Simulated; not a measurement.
# The cost of calculations on C7H6ClP

C7H6ClP (SMILES C=Cc1pcccc1Cl) has 15 atoms, and is taken here as neutral and with spin multiplicity 1. A run at the CCSD(T)/def2-SVP level (164 basis functions) finished in 2.9 min, on 2 threads of an Intel Xeon at 2.5 GHz (Skylake/Cascade Lake). Every run below took under five minutes.

Neighbour distances: C–Cl 1.77 Å, C–P 1.74 to 1.77 Å, C–C 1.34 to 1.48 Å, C–H 1.09 to 1.10 Å. Single points, run with an electronic-structure code. Hardware for each run: 2 threads of an Intel Xeon at 2.5 GHz (Skylake/Cascade Lake).

| Method | Basis | Energy (hartree) | Correlation energy (hartree) | Wall time | Notes |
| --- | --- | --- | --- | --- | --- |
| MP2 | def2-TZVPP (385 functions) | −1070.32543 | −1.44514 | 78 s | 17 frozen orbitals |
| CCSD(T) | def2-SVP (164 functions) | −1069.59126 | −1.27999 | 2.9 min | 17 frozen orbitals |

No cost ratio is given, since the runs differ in settings.

Another geometry was used too. Neighbour distances: C–Cl 1.74 Å, C–P 1.73 to 1.76 Å, C–C 1.33 to 1.46 Å, C–H 1.08 Å. Single point, run with an electronic-structure code. Settings: def2-SVP (164 functions); no search from other starts. r²SCAN-D4 took 8.1 s on 2 threads of an Intel Xeon at 2.5 GHz (Skylake/Cascade Lake). Result: energy −1071.21243 hartree, HOMO–LUMO gap 3.61 eV.

The CCSD(T)/def2-SVP run was launched with `dft run input.yaml --threads 2 --pin off --max-ram 5220MiB --events-out events.jsonl --progress --plain --runs-dir runs`.

Times are wall-clock times, each measured once on a shared host, where other jobs can slow it. The times of the program are those of a development build of December 2026. Unless noted, its times include a search for a lower state from other starts. The results hold for the settings shown, and need not be converged.
